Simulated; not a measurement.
What BLYP and CCSD(T) cost for CH7AlO3Si

CH7AlO3Si (SMILES C[O][Al]([OH])[O][SiH3]) has 13 atoms, and is taken here as neutral and with spin multiplicity 1. A run at the CCSD(T)/def2-TZVPP level (306 basis functions) took 6.0 s, on one NVIDIA H100 GPU and 2 threads of an AMD EPYC 7R13 (Zen 3). Every run below took under a minute.

Neighbour distances include: Si–O 1.62 Å, Al–O 1.67 to 1.69 Å, C–O 1.40 Å, Si–H 1.49 Å. Single points, run with an electronic-structure code. Each one ran with one NVIDIA H100 GPU and 2 threads of an AMD EPYC 7R13 (Zen 3).

Method     Basis                       Energy (hartree)  Correlation energy (hartree)  HOMO–LUMO gap (eV)  Dipole (D)  Wall time  Notes
BLYP-D4    def2-TZVPP (306 functions)  −800.21148        –                             5.18                –           2.5 s
revPBE-D4  def2-TZVPP (306 functions)  −800.06033        –                             5.29                –           2.5 s
B97M-V     def2-TZVPP (306 functions)  −800.04879        –                             5.74                –           4.2 s
r²SCAN-D4  def2-TZVPP (306 functions)  −800.06615        –                             6.00                1.48        3.3 s      also forces
HSE06-D4   def2-TZVPP (306 functions)  −799.69846        –                             6.86                –           2.3 s
LC-ωPBE    def2-TZVPP (306 functions)  −799.92161        –                             12.67               –           3.1 s
PBE0-D4    def2-TZVPP (306 functions)  −799.72442        –                             7.64                –           2.9 s
PBE-QIDH   def2-TZVPP (306 functions)  −799.51780        –                             –                   –           4.0 s      14 frozen orbitals
MP2        def2-QZVPP (578 functions)  −798.94231        −1.16725                      –                   –           3.4 s      14 frozen orbitals
RPA@PBE    def2-TZVPP (306 functions)  −799.41357        −1.74519                      –                   –           10 s       14 frozen orbitals
CCSD(T)    def2-TZVPP (306 functions)  −798.90415        −1.15968                      –                   –           6.0 s      14 frozen orbitals

No ratio to BLYP-D4/def2-TZVPP is drawn for the higher levels, because of different settings or a GPU on a shared host.

The CCSD(T)/def2-TZVPP run was launched with:
    dft run in.yaml --threads 2 --pin off --events-out ev --progress --plain --max-ram 20480MiB --backend cuda --devices 0, --max-vram 18GiB

Times are wall-clock times, each measured once on a host shared with other jobs, which makes it rough. Other jobs may have used the GPU too. The program was a development build of December 2026, and later builds may differ in speed. Unless noted, its times include a search for a lower state from other starts. Results belong to these settings; their convergence is not shown here.
